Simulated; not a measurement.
# B4O2: results and run times by method

B4O2 has 6 atoms, and is taken here with a charge of −1 and with spin multiplicity 4, which need not be its ground state. A run at the MP2/def2-QZVPPD level (378 basis functions) took 12 s, on 4 threads of an AMD EPYC 9R45 (Zen 5). Every run below took under a minute.

Neighbour distances: B–O 1.23 Å, B–B 1.59 to 1.60 Å. Single points, computed with an electronic-structure code. Settings: unrestricted. Each one ran with 4 threads of an AMD EPYC 9R45 (Zen 5).

| Method | Basis | Energy (hartree) | Correlation energy (hartree) | Wall time | Notes |
| --- | --- | --- | --- | --- | --- |
| LDA | def2-TZVPPD | −247.80325 | – | 1.3 s |  |
| PBE-D4 | def2-TZVPPD | −249.67403 | – | 1.8 s |  |
| r²SCAN-D4 | def2-TZVPPD | −249.84434 | – | 2.8 s |  |
| B3LYP-D4 | def2-TZVPPD | −250.00104 | – | 2.5 s |  |
| PBE0-D4 | def2-SVPD (126 functions) | −249.40964 | – | 1.1 s |  |
| ωB97M-V | def2-TZVPPD | −249.89891 | – | 4.7 s |  |
| B2PLYP | def2-TZVPPD | −249.78400 | – | 2.7 s | 6 frozen orbitals |
| MP2 | def2-QZVPPD (378 functions) | −249.44482 | −0.83777 | 12 s | 6 frozen orbitals |
| CCSD(T) | def2-TZVPPD | −249.43699 | −0.84045 | 33 s | 6 frozen orbitals |

No ratio to PBE-D4/def2-TZVPPD is drawn for the higher levels, because of different settings or searches for a lower state.

The MP2/def2-QZVPPD run was launched with `dft run input.yaml --threads 4 --pin off --max-ram 10240MiB --backend cpu --events-out ev --progress --plain --runs-dir out`.

Times are wall-clock times, each measured once on a shared host, where other jobs can slow it. The times of the program are those of a development build of December 2026. Unless noted, its times include a search for a lower state from other starts. Results belong to these settings; their convergence is not shown here.
